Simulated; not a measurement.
# Timings for C4H3F2NSe: r²SCAN, CCSD(T) and more

C4H3F2NSe (SMILES Nc1[se]c(F)cc1F) has 11 atoms, and is taken here as neutral and with spin multiplicity 1. A run at the CCSD(T)/def2-SVP level (145 basis functions) needed 50 s, on 4 threads of an Arm Neoverse V1. Every run below took under a minute.

Neighbour distances include: C–Se 1.90 to 1.91 Å, C–F 1.33 to 1.35 Å, C–N 1.39 Å, C–C 1.37 to 1.43 Å. Single points, run with an electronic-structure code. Hardware for each run: 4 threads of an Arm Neoverse V1.
- MP2 (def2-TZVPP, 307 functions; 16 frozen orbitals): 11 s; energy −2808.08859 hartree, correlation energy −1.60099 hartree
- CCSD(T) (def2-SVP, 145 functions; 16 frozen orbitals): 50 s; energy −2807.05673 hartree, correlation energy −1.35507 hartree

No ratio is drawn from the two times, since the runs differ in settings.

Another geometry was used too. Neighbour distances include: C–Se 1.88 to 1.89 Å, C–F 1.33 to 1.35 Å, C–N 1.38 Å, C–C 1.35 to 1.42 Å. Single point, run with an electronic-structure code. Settings: def2-SVP (145 functions); no search from other starts. r²SCAN-D4 took 2.2 s on 4 threads of an Arm Neoverse V1. Result: energy −2809.36948 hartree.

The CCSD(T)/def2-SVP run was launched with `dft run input.yaml --threads 4 --pin off --max-ram 7830MiB --events-out events.jsonl --progress --plain --runs-dir runs`.

Each time is the wall time of a single run on a shared host, where other jobs can slow it. The program was a development build of December 2026, and later builds may differ in speed. Unless noted, its times include a search for a lower state from other starts. The results hold for the settings shown, and need not be converged.
